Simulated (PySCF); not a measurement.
# The cost of calculations on C6H10

C6H10 (SMILES CC(C)C1=CC1) has 16 atoms, and is taken here as neutral and with spin multiplicity 1. A TDDFT calculation at the PBE0/def2-SVPD level (200 basis functions) finished in 30 s in PySCF, on 1 thread of an Arm Neoverse V1. Every run below took under a minute.

Neighbour distances: C–C 1.30 to 1.53 Å, C–H 1.06 to 1.10 Å. TDDFT calculations with polarisability, run with PySCF 2.14.0 (with in-house routines). Settings: def2-SVPD (200 functions); density fitting. Hardware for each run: 1 thread of an Arm Neoverse V1.

| Method | Lowest singlet excitation (eV) | HOMO–LUMO gap (eV) | Wall time | Notes |
| --- | --- | --- | --- | --- |
| revPBE | 5.73 | 5.06 | 24 s | 6 singlets and 5 triplets |
| PBE0 | 6.32 | 7.16 | 30 s | 6 singlets and 2 triplets; also fields on a grid |

No cost ratio is given, since the runs differ in settings.

Times are wall-clock times, each measured once on a host shared with other jobs, which makes it rough. The results hold for the settings shown, and need not be converged.
